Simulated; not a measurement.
How long does HSE06 take for Ga48GeO71?

The system is a supercell of composition Ga48GeO71 with a charge of +1 per cell. A run at the HSE06 level (120 atoms, 1×1×1 shifted k mesh) needed 1.8 min, on one NVIDIA GB200 GPU and 8 threads of an Arm Neoverse V2. Every run below took under five minutes.

Cell: 120 atoms, edges of 12.277, 9.142 and 11.621 Å, angles of 90°, 103.7° and 90°, 10.56 Å³ per atom. Single point with forces, populations and analysis of states, run with an electronic-structure code. Settings: plane waves to 420 eV with PAW; a 1×1×1 shifted k mesh; spin-polarised; symmetry off. HSE06 took 1.8 min on one NVIDIA GB200 GPU and 8 threads of an Arm Neoverse V2. Result: gap 1.77 eV, largest force 0.303 eV/Å, net moment 1.00 μB.

Starting cell: 120 atoms, edges of 12.277, 9.142 and 11.621 Å, angles of 90°, 103.7° and 90°, 10.56 Å³ per atom. Its atoms' positions may differ from those above. Relaxation of the atoms, computed with an electronic-structure code. Further output: populations. Settings: plane waves to 420 eV with PAW; a 1×1×1 shifted k mesh; spin-polarised; symmetry off. PBEsol took 20 s on one NVIDIA GB200 GPU and 8 threads of an Arm Neoverse V2. Result: gap 0.58 eV, net moment 1.00 μB.

The HSE06 run was launched with:
    dft run in.yaml --threads 8 --pin off --max-ram 118750MiB --runs-dir r --events-out ev --progress --plain --backend cuda --devices 0, --max-vram 170GiB

Times are wall-clock times, each measured once on a shared host, where other jobs can slow it. Other jobs may have used the GPU too. The program was a development build of December 2026, and later builds may differ in speed. With spin, its times can include a search for a lower state. Gaps lie between the cell's highest filled and lowest empty level on the k mesh. The results hold for the settings shown, and need not be converged.
